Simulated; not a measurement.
Timings for BH2SeCl3: LDA, CCSD(T) and more

BH2SeCl3 (SMILES Cl[B-](Cl)(Cl)[SeH2+]) has 7 atoms, and is taken here as neutral and with spin multiplicity 1. A run at the CCSD(T)/def2-TZVPP level (233 basis functions) finished in 3.0 min, on 4 threads of an Arm Neoverse V1.

Neighbour distances: B–Se 2.31 Å, B–Cl 1.79 to 1.80 Å, Se–H 1.47 Å. Single points, computed with an electronic-structure code. Hardware for each run: 4 threads of an Arm Neoverse V1.

Method     Basis                       Energy (hartree)  Correlation energy (hartree)  HOMO–LUMO gap (eV)  Dipole (D)  Wall time  Notes
LDA        def2-TZVPP (233 functions)  −3800.20829       –                             4.99                –           1.3 s
BLYP-D4    def2-TZVPP (233 functions)  −3808.39552       –                             4.91                –           2.4 s
B97M-V     def2-TZVPP (233 functions)  −3807.58677       –                             5.64                –           11 s
r²SCAN-D4  def2-TZVPP (233 functions)  −3808.25537       –                             5.58                4.38        6.5 s      also forces
BHLYP-D4   def2-TZVPP (233 functions)  −3808.34955       –                             9.27                –           4.8 s
HSE06-D4   def2-TZVPP (233 functions)  −3807.58417       –                             6.49                –           4.8 s
PBE0-D4    def2-TZVPP (233 functions)  −3807.60643       –                             7.26                –           4.1 s
PBE-QIDH   def2-TZVPP (233 functions)  −3807.02960       –                             –                   –           7.0 s      25 frozen orbitals
MP2        def2-QZVPP (416 functions)  −3805.76287       −1.33990                      –                   –           22 s       25 frozen orbitals
RPA@PBE    def2-TZVPP (233 functions)  −3805.82153       −1.55148                      –                   –           5.5 s      25 frozen orbitals
CCSD(T)    def2-TZVPP (233 functions)  −3805.40273       −1.06600                      –                   –           3.0 min    25 frozen orbitals

At the same numerical settings on the same kind of machine, PBE-QIDH/def2-TZVPP took about 5.4 times as long as LDA/def2-TZVPP, RPA@PBE/def2-TZVPP about 4.2 times and CCSD(T)/def2-TZVPP about 140 times. No ratio to LDA/def2-TZVPP is drawn for r²SCAN-D4/def2-TZVPP or MP2/def2-QZVPP, since the runs differ in settings.

The CCSD(T)/def2-TZVPP run was launched with:
    dft run in.yaml --threads 4 --pin off --events-out ev --progress --plain --max-ram 10444MiB

Each time is the wall time of a single run on a shared host, where other jobs can slow it. The program was a development build of December 2026, and later builds may differ in speed. Unless noted, its times include a search for a lower state from other starts. Results belong to these settings; their convergence is not shown here.
